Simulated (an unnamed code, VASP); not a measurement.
# WSi: results and run times by method

The system is a crystal of composition WSi. A relaxation of cell and atoms at the r²SCAN level (2 atoms, 6×6×6 k mesh) took 21 s in the unnamed code, on 1 thread of an Arm Neoverse V1.

Starting cell: 2 atoms, space group P-6m2, edges of 3.192, 3.192 and 3.109 Å, angles of 90°, 90° and 120°, 13.71 Å³ per atom. Relaxation of cell and atoms, computed with the unnamed code. Settings: plane waves to 500 eV with PAW; a 6×6×6 k mesh; no spin polarisation. r²SCAN took 21 s on 1 thread of an Arm Neoverse V1. Result: relaxed volume 14.86 Å³/atom, no gap.

Starting cell: 2 atoms, space group P-6m2, edges of 3.177, 3.177 and 3.099 Å, angles of 90°, 90° and 120°, 13.55 Å³ per atom. Relaxation of cell and atoms, run with VASP 6.6.1. Settings: plane waves to 600 eV with PAW (Si, W_sv); a 6×6×6 k mesh; no spin polarisation; PBEsol. Result: relaxed volume 14.71 Å³/atom, no gap.

A busy host probably lengthened the run of PBEsol.

The r²SCAN run was launched with `dft run input.yaml --threads 1 --pin off --max-ram 2560MiB --backend cpu --events-out ev --progress --plain --runs-dir out`.

Times are wall-clock times, each measured once on a shared host, where other jobs can slow it. The times of the unnamed code are those of a development build of December 2026. Results belong to these settings; their convergence is not shown here.
